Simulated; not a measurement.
CH6AlSi: results and run times by method

CH6AlSi has 9 atoms, and is taken here with a charge of +1 and with spin multiplicity 1. A run at the CCSD(T)/def2-TZVPP level (199 basis functions) finished in 28 s, on 2 threads of an Arm Neoverse V1. Every run below took under a minute.

Neighbour distances include: Al–Si 2.58 Å, Si–C 1.87 Å, Al–C 1.91 Å, Si–H 1.47 to 1.62 Å. Single points, computed with an electronic-structure code. Settings: def2-TZVPP (199 functions). Each run used 2 threads of an Arm Neoverse V1.

Method     Energy (hartree)  Correlation energy (hartree)  HOMO–LUMO gap (eV)  Wall time  Notes
PBE-D4     −573.03057        –                             –                   2.1 s
r²SCAN-D4  −573.29795        –                             –                   4.3 s
B3LYP-D4   −573.43629        –                             –                   2.5 s
PBE0-D4    −573.09275        –                             6.48                2.7 s
ωB97M-V    −573.30629        –                             –                   9.0 s
CCSD(T)    −572.40102        −0.42170                      –                   28 s       11 frozen orbitals

On like hardware and at like settings, r²SCAN-D4 took about 2.0 times as long as PBE-D4, ωB97M-V about 4.2 times and CCSD(T) about 13 times.

The CCSD(T) run was launched with:
    dft run in.yaml --threads 2 --pin off --events-out ev --progress --plain --max-ram 4352MiB

Each time is the wall time of a single run on a shared host, where other jobs can slow it. The times of the program are those of a development build of December 2026. Unless noted, its times include a search for a lower state from other starts. The results hold for the settings shown, and need not be converged.
